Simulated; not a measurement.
# CH2AlISi: results and run times by method

CH2AlISi (SMILES [I][Al]1[CH]=[SiH]1) has 6 atoms, and is taken here as neutral and with spin multiplicity 1. A run at the CCSD(T)/def2-SVP level (86 basis functions) needed 6.6 s, on 1 thread of an Arm Neoverse V1.

Neighbour distances include: Al–I 2.45 Å, Al–Si 2.26 Å, Si–C 1.77 Å, Al–C 1.88 Å. Single points, run with an electronic-structure code. Settings: core potential. Each one ran with 1 thread of an Arm Neoverse V1.

| Method | Basis | Energy (hartree) | Correlation energy (hartree) | Wall time | Notes |
| --- | --- | --- | --- | --- | --- |
| MP2 | def2-TZVPP (193 functions) | −867.39094 | −0.83705 | 10 s | 15 frozen orbitals |
| CCSD(T) | def2-SVP (86 functions) | −866.76085 | −0.44615 | 6.6 s | 15 frozen orbitals |

No ratio is drawn from the two times, since the runs differ in settings.

Another geometry was used too. Neighbour distances include: Al–I 2.56 Å, Al–Si 2.38 Å, Si–C 1.83 Å, Al–C 1.95 Å. Single point, run with an electronic-structure code. Settings: def2-SVP (86 functions); no search from other starts; core potential. r²SCAN-D4 took 3.0 s on 1 thread of an Arm Neoverse V1. Result: energy −868.75365 hartree.

The CCSD(T)/def2-SVP run was launched with `dft run input.yaml --threads 1 --pin off --max-ram 2610MiB --events-out events.jsonl --progress --plain --runs-dir runs`.

Times are wall-clock times, each measured once on a shared host, where other jobs can slow it. The program was a development build of December 2026, and later builds may differ in speed. Unless noted, its times include a search for a lower state from other starts. Results belong to these settings; their convergence is not shown here.
